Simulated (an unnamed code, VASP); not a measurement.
# Timings for YCuF4: PBEsol and r²SCAN

The system is a crystal of composition YCuF4. A relaxation of cell and atoms at the r²SCAN+rVV10 level (6 atoms, 6×6×6 k mesh) finished in 57 s in the unnamed code, on 2 threads of an Arm Neoverse V2.

Starting cell: 6 atoms, space group I422, edges of 4.552 Å, angles of 111.6°, 111.6° and 105.2°, 12.05 Å³ per atom. Relaxation of cell and atoms, computed with the unnamed code. Settings: plane waves to 500 eV with PAW; a 6×6×6 k mesh; no spin polarisation. r²SCAN+rVV10 took 57 s on 2 threads of an Arm Neoverse V2. Result: relaxed volume 11.95 Å³/atom, gap 1.44 eV.

The cell is the same as at the start above. Single point with forces and stress, run with VASP 6.6.1. Settings: plane waves to 600 eV with PAW (Cu, F, Y_sv); a 6×6×6 k mesh; no spin polarisation; PBEsol. Result: gap 0.82 eV, pressure −0.3 GPa.

A busy host probably lengthened the run of PBEsol.

The r²SCAN+rVV10 run was launched with `dft run input.yaml --threads 2 --pin off --max-ram 2211MiB --backend cpu --events-out ev --progress --plain --runs-dir out`.

Times are wall-clock times, each measured once on a host shared with other jobs, which makes it rough. The times of the unnamed code are those of a development build of December 2026. Gaps are read on the k mesh, which can miss the band edges. Results belong to these settings; their convergence is not shown here.
